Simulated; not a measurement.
# The cost of calculations on K7Ta8CO24

The system is a supercell of composition K7Ta8CO24. A run at the HSE06 level (40 atoms, 1×1×1 shifted k mesh) needed 2.8 min, on 7 threads of an Arm Neoverse V2. Every run below took under five minutes.

Starting cell: 40 atoms, edges of 7.971 Å, angles of 90°, 12.66 Å³ per atom. Relaxation of the atoms, run with an electronic-structure code. Further output: populations. Settings: plane waves to 420 eV with PAW; a 1×1×1 shifted k mesh; no spin polarisation; symmetry off. PBEsol took 56 s on one NVIDIA H100 GPU and 4 threads of an AMD EPYC 7R13 (Zen 3). Result: no gap.

Cell: 40 atoms, edges of 7.971 Å, angles of 90°, 12.66 Å³ per atom. Its atoms' positions may differ from those above. Single point with forces, populations and analysis of states, run with an electronic-structure code. Settings: plane waves to 420 eV with PAW; a 1×1×1 shifted k mesh; spin-polarised; symmetry off. HSE06 took 2.8 min on 7 threads of an Arm Neoverse V2. Result: gap 2.01 eV, largest force 0.558 eV/Å, net moment 1.00 μB.

The forces show that the atoms are well away from equilibrium.

The HSE06 run was launched with `dft run in.yaml --threads 7 --pin off --max-ram 13300MiB --runs-dir r --events-out ev --progress --plain`.

Times are wall-clock times, each measured once on a host shared with other jobs, which makes it rough. Other jobs may have used the GPU too. The times of the program are those of a development build of December 2026. With spin, its times can include a search for a lower state. Gaps lie between the cell's highest filled and lowest empty level on the k mesh. The 1×1×1 mesh is coarse, and a denser one would cost more. The results hold for the settings shown, and need not be converged.
